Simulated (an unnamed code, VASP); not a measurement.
# Si2Se2: results and run times by method

The system is a slab of composition Si2Se2. A run at the HSE06 level (4 atoms, 4×6×1 k mesh) needed 2.0 min in the unnamed code, on one NVIDIA H100 GPU and 2 threads of an AMD EPYC 7R13 (Zen 3).

Cell: 4 atoms, edges of 4.891, 3.557 and 28.386 Å, angles of 90°. Single points with forces, stress and bands on a path, computed with the unnamed code. Settings: no spin polarisation.

| Method | Basis | k mesh | Gap (eV) | Largest force (eV/Å) | Wall time | Hardware |
| --- | --- | --- | --- | --- | --- | --- |
| PBE | PAW, 420 eV | 6×8×1 | 1.31 | 0.212 | 14 s | 2 threads, AMD EPYC 7R13 (Zen 3) |
| r²SCAN | PAW, 500 eV | 6×8×1 | 1.56 | 0.003 | 22 s | 2 threads, AMD EPYC 7R13 (Zen 3) |
| HSE06 | PAW, 420 eV | 4×6×1 | 2.01 | 0.072 | 2.0 min | 1 × NVIDIA H100 + 2 threads, AMD EPYC 7R13 (Zen 3) |
| PBE0 | PAW, 420 eV | 4×6×1 | 2.69 | 0.075 | 1.8 min | 1 × NVIDIA H100 + 2 threads, AMD EPYC 7R13 (Zen 3) |

No ratio to PBE is drawn for r²SCAN, HSE06 or PBE0, since the runs differ in hardware or settings.

Another structure of this composition, at the start: 4 atoms, edges of 4.364, 3.746 and 28.386 Å, angles of 90°. Relaxations of the atoms and part of the cell, computed with the unnamed code. Settings: a 6×6×1 k mesh; no spin polarisation. Each run used one NVIDIA H100 GPU and 2 threads of an AMD EPYC 7R13 (Zen 3).

| Method | Basis | Gap (eV) | Wall time |
| --- | --- | --- | --- |
| PBEsol | PAW, 420 eV | 0.86 | 55 s |
| r²SCAN | PAW, 500 eV | 1.60 | 50 s |

No cost ratio is given, since the runs differ in settings.

Cell: 4 atoms, edges of 4.891, 3.557 and 28.386 Å, angles of 90°. Single points with forces and stress, run with VASP 6.6.1. Settings: no spin polarisation. Each run used 1 MPI rank on an AMD EPYC (Zen 5).

| Method | Basis | k mesh | Gap (eV) | Largest force (eV/Å) |
| --- | --- | --- | --- | --- |
| PBE | PAW (Se, Si), 400 eV | 6×8×1 | 1.31 | 0.212 |
| r²SCAN | PAW (Se, Si), 440 eV | 6×6×1 | 1.60 | 0.012 |
| HSE06 | PAW (Se, Si), 400 eV | 4×6×1 | 2.02 | 0.097 |

The starting cell is the same as just above. Relaxation of the atoms and part of the cell, computed with the unnamed code. Settings: plane waves to 420 eV with PAW; a 4×4×1 k mesh; no spin polarisation. HSE06 took 6.9 min on one NVIDIA H100 GPU and 2 threads of an AMD EPYC 7R13 (Zen 3). Result: gap 2.26 eV.

Each step of the HSE06 (VASP) run was launched with `mpirun -np 1 vasp_std > vasp.out`.

Each time is the wall time of a single run on a shared host, where other jobs can slow it. Other jobs may have used the GPU too. The times of the unnamed code are those of a development build of December 2026. Gaps lie between the cell's highest filled and lowest empty level on the k mesh. The results hold for the settings shown, and need not be converged.
